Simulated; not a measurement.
# K2CuTlCl6 at 2 levels of theory: results, times and hardware

The system is a crystal of composition K2CuTlCl6. A run at the r²SCAN level (10 atoms, 4×4×4 k mesh) finished in 83 s, on 2 threads of an Intel Xeon at 2.5 GHz (Skylake/Cascade Lake).

Cell: 10 atoms, space group Fm-3m, edges of 7.285 Å, angles of 60°, 27.33 Å³ per atom. Single points with forces, stress, Bader charges and fields on a grid, run with an electronic-structure code. Settings: plane waves to 500 eV with PAW; a 4×4×4 k mesh; no spin polarisation. Each one ran with 2 threads of an Intel Xeon at 2.5 GHz (Skylake/Cascade Lake).
- PBEsol: 82 s; no gap, pressure −1.8 GPa, largest force 0.138 eV/Å
- r²SCAN: 83 s; no gap, pressure −1.1 GPa, largest force 0.031 eV/Å

No ratio is drawn from the two times, since the runs differ in settings.

The r²SCAN run was launched with `dft run input.yaml --threads 2 --pin off --max-ram 4096MiB --backend cpu --events-out ev --progress --plain --runs-dir out`.

Each time is the wall time of a single run on a shared host, where other jobs can slow it. The program was a development build of December 2026, and later builds may differ in speed. Results belong to these settings; their convergence is not shown here.
